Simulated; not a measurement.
Timings for LiSiNH2O: HF and r²SCAN

LiSiNH2O (SMILES [LiH-][O+]=[Si]=N) has 6 atoms, and is taken here as neutral and with spin multiplicity 1. A run at the r²SCAN-D4/def2-SVP level (65 basis functions) needed 1.4 s, on 1 thread of an Arm Neoverse V2. Every run below took under ten seconds.

Neighbour distances include: Si–O 1.50 Å, Si–N 1.60 Å, Li–O 1.98 Å, N–H 1.01 Å. Single points, run with an electronic-structure code. Each run used 1 thread of an Arm Neoverse V2.

Method     Basis                    Energy (hartree)  Wall time  Notes
r²SCAN-D4  def2-SVP (65 functions)  −427.83252        1.4 s      no search from other starts
HF         STO-3G (26 functions)    −421.54766        0.10 s

No cost ratio is given, since the runs differ in settings.

The r²SCAN-D4/def2-SVP run was launched with:
    dft run input.yaml --threads 1 --pin off --max-ram 2610MiB --events-out events.jsonl --progress --plain --runs-dir runs

Each time is the wall time of a single run on a host shared with other jobs, which makes it rough. The program was a development build of December 2026, and later builds may differ in speed. Unless noted, its times include a search for a lower state from other starts. Results belong to these settings; their convergence is not shown here.
